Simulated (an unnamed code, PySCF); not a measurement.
# Timings for C6H7F3: r²SCAN, CCSD(T) and more

C6H7F3 (SMILES C=CC1(C(F)(F)F)CC1) has 16 atoms, and is taken here as neutral and with spin multiplicity 1. A run at the CCSD(T)/def2-SVP level (161 basis functions) took 2.8 min in the unnamed code, on 2 threads of an Arm Neoverse V2.

Neighbour distances: C–F 1.34 Å, C–C 1.33 to 1.51 Å, C–H 1.09 to 1.10 Å. Single points, run with the unnamed code. Each one ran with 2 threads of an Arm Neoverse V2.

| Method | Basis | Energy (hartree) | Correlation energy (hartree) | Wall time | Notes |
| --- | --- | --- | --- | --- | --- |
| MP2 | def2-TZVPP (377 functions) | −531.50083 | −1.71935 | 29 s | 9 frozen orbitals |
| CCSD(T) | def2-SVP (161 functions) | −530.60953 | −1.45322 | 2.8 min | 9 frozen orbitals |

No ratio is drawn from the two times, since the runs differ in settings.

Another geometry was used too. Neighbour distances: C–F 1.34 to 1.35 Å, C–C 1.32 to 1.51 Å, C–H 1.07 to 1.08 Å. NMR calculation with field gradients, computed with PySCF 2.14.0 (with in-house routines). Settings: pcSseg-1 (188 functions); density fitting; PBE0. Result: mean C shielding 109.1 ppm, mean H shielding 28.60 ppm, HOMO–LUMO gap 7.32 eV.

Another geometry was used too. Neighbour distances: C–F 1.34 to 1.35 Å, C–C 1.32 to 1.51 Å, C–H 1.08 Å. Single point, computed with the unnamed code. Settings: def2-SVP (161 functions); no search from other starts. r²SCAN-D4 took 4.5 s on 2 threads of an Arm Neoverse V2. Result: energy −531.68194 hartree, HOMO–LUMO gap 6.01 eV.

The CCSD(T)/def2-SVP run was launched with `dft run input.yaml --threads 2 --pin off --max-ram 5220MiB --events-out events.jsonl --progress --plain --runs-dir runs`.

Times are wall-clock times, each measured once on a host shared with other jobs, which makes it rough. The unnamed code was a development build of December 2026, and later builds may differ in speed. Unless noted, its times include a search for a lower state from other starts. Results belong to these settings; their convergence is not shown here.
